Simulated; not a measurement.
# What r²SCAN and CCSD(T) cost for CHCl2Si

CHCl2Si (SMILES Cl[CH][Si]Cl) has 5 atoms, and is taken here as neutral and with spin multiplicity 2. A run at the CCSD(T)/def2-SVP level (73 basis functions) needed 8.4 s, on 2 threads of an Intel Xeon Platinum 8259CL (Cascade Lake). Every run below took under a minute.

Neighbour distances: Si–Cl 2.13 Å, C–Cl 1.73 Å, Si–C 1.87 Å, C–H 1.09 Å. Single points, run with an electronic-structure code. Settings: unrestricted. Each one ran with 2 threads of an Intel Xeon Platinum 8259CL (Cascade Lake).
- PBE0 (def2-TZVPD, 181 functions; also forces): 11 s; energy −1248.14420 hartree, dipole 1.27 D
- MP2 (def2-TZVPP, 171 functions; 16 frozen orbitals): 15 s; energy −1247.01182 hartree, correlation energy −0.60621 hartree
- CCSD(T) (def2-SVP, 73 functions; 16 frozen orbitals): 8.4 s; energy −1246.45519 hartree, correlation energy −0.51543 hartree

No ratio to PBE0/def2-TZVPD is drawn for MP2/def2-TZVPP or CCSD(T)/def2-SVP, since the runs differ in settings.

Another geometry was used too. Neighbour distances: Si–Cl 2.05 Å, C–Cl 1.72 Å, Si–C 1.83 Å, C–H 1.09 Å. Single point, run with an electronic-structure code. Settings: def2-SVP (73 functions); unrestricted; no search from other starts. r²SCAN-D4 took 2.0 s on 2 threads of an Intel Xeon Platinum 8259CL (Cascade Lake). Result: energy −1248.03744 hartree.

The CCSD(T)/def2-SVP run was launched with `dft run input.yaml --threads 2 --pin off --max-ram 4350MiB --events-out events.jsonl --progress --plain --runs-dir runs`.

Each time is the wall time of a single run on a host shared with other jobs, which makes it rough. The program was a development build of December 2026, and later builds may differ in speed. Unless noted, its times include a search for a lower state from other starts. Results belong to these settings; their convergence is not shown here.
